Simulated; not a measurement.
The cost of calculations on BPH3SOCl

BPH3SOCl has 8 atoms, and is taken here with a charge of +1 and with spin multiplicity 2. A run at the LC-ωPBE/x2c-TZVPPall level (230 basis functions) took 26 s, on 4 threads of an Arm Neoverse V2.

Neighbour distances include: P–S 2.12 Å, B–Cl 1.75 Å, B–S 1.82 Å, B–O 1.35 Å. Single point with forces, run with an electronic-structure code. Settings: 6-31G* (88 functions); unrestricted. B2GP-PLYP (17 frozen orbitals) took 13 s on 4 threads of an Arm Neoverse V2. Result: energy −1300.62269 hartree.

Another geometry was used too. Neighbour distances include: P–S 2.09 Å, B–Cl 1.66 Å, B–S 1.92 Å, B–O 1.22 Å. The geometry need not be a minimum. Single point with forces, computed with an electronic-structure code. Settings: x2c-TZVPPall (230 functions); unrestricted. LC-ωPBE took 26 s on 4 threads of an Arm Neoverse V2. Result: energy −1304.43229 hartree.

The LC-ωPBE/x2c-TZVPPall run was launched with:
    dft run in.yaml --threads 4 --pin off --events-out ev --progress --plain --max-ram 10444MiB

Times are wall-clock times, each measured once on a shared host, where other jobs can slow it. The times of the program are those of a development build of December 2026. Unless noted, its times include a search for a lower state from other starts. Results belong to these settings; their convergence is not shown here.
